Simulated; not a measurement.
# The cost of calculations on MgCl2

The system is a crystal of composition MgCl2. A run at the G₀W₀@PBE level (3 atoms, 6×6×4 k mesh) needed 1.8 min, on one NVIDIA H100 GPU and 1 thread of an AMD EPYC 7R13 (Zen 3). Every run below took under ten minutes.

Cell: 3 atoms, space group P-3m1, edges of 3.623, 3.623 and 5.837 Å, angles of 90°, 90° and 120°, 22.12 Å³ per atom. Single points, computed with an electronic-structure code. Settings: no spin polarisation.

| Method | Basis | k mesh | Gap (eV) | Pressure (GPa) | Largest force (eV/Å) | Wall time | Hardware | Notes |
| --- | --- | --- | --- | --- | --- | --- | --- | --- |
| PBE | PAW, 420 eV | 12×12×4 | 5.55 | 2.0 | 0.051 | 3.1 s | 2 threads, Arm Neoverse V1 | also forces, stress, bands on a path and fields on a grid |
| r²SCAN | PAW, 500 eV | 12×12×4 | 6.41 | 0.6 | 0.023 | 5.6 s | 2 threads, Arm Neoverse V1 | also forces, stress and bands on a path |
| HF | PAW, 420 eV | 6×6×4 | 14.42 | 3.3 | 0.030 | 52 s | 2 threads, Arm Neoverse V1 | also forces, stress and bands on a path |
| HSE06 | PAW, 420 eV | 6×6×4 | 6.95 | 0.8 | 0.093 | 41 s | 2 threads, Arm Neoverse V1 | also forces, stress and bands on a path |
| PBE0 | PAW, 420 eV | 6×6×4 | 7.69 | 0.8 | 0.091 | 40 s | 2 threads, Arm Neoverse V1 | also forces, stress, bands on a path and fields on a grid |
| G₀W₀@PBE | PAW, 420 eV | 6×6×4 | 8.08 | – | – | 1.8 min | 1 × NVIDIA H100 + 1 thread, AMD EPYC 7R13 (Zen 3) | 363 empty bands; screening to 180 eV; plasmon pole |
| G₀W₀@PBE0 | PAW, 420 eV | 6×6×4 | 8.94 | – | – | 5.2 min | 1 × NVIDIA H100 + 1 thread, AMD EPYC 7R13 (Zen 3) | 363 empty bands; screening to 180 eV; contour deformation |
| G₀W₀@r²SCAN | PAW, 500 eV | 6×6×4 | 8.54 | – | – | 4.3 min | 1 × NVIDIA H100 + 1 thread, AMD EPYC 7R13 (Zen 3) | 363 empty bands; screening to 180 eV; contour deformation |

At the same numerical settings on the same kind of machine, HSE06 took about 0.78 times as long as HF. A ratio under one can come from fewer iterations or a quieter host. No ratio to HF is drawn for the other higher levels, since the runs differ in hardware or settings. The 8.08 eV of G₀W₀@PBE is a quasiparticle gap; its starting point has 5.55 eV.

Starting cell: 3 atoms, space group P-3m1, edges of 3.624, 3.624 and 5.859 Å, angles of 90°, 90° and 120°, 22.21 Å³ per atom. Relaxations of cell and atoms, run with an electronic-structure code. Settings: a 12×12×4 k mesh; no spin polarisation. Each run used 2 threads of an Arm Neoverse V1.

| Method | Basis | Relaxed volume (Å³/atom) | Gap (eV) | Wall time | Notes |
| --- | --- | --- | --- | --- | --- |
| PBE-D4 | PAW, 420 eV | 22.54 | 5.53 | 9.7 s | also fields on a grid |
| r²SCAN+rVV10 | PAW, 500 eV | 22.12 | 6.33 | 21 s |  |

No ratio is drawn from the two times, since the runs differ in settings.

The r²SCAN+rVV10 run was launched with `dft run input.yaml --threads 2 --pin off --max-ram 2211MiB --backend cpu --events-out ev --progress --plain --runs-dir out`.

Times are wall-clock times, each measured once on a host shared with other jobs, which makes it rough. Other jobs may have used the GPU too. The program was a development build of December 2026, and later builds may differ in speed. Gaps are read on the k mesh, which can miss the band edges. Results belong to these settings; their convergence is not shown here.
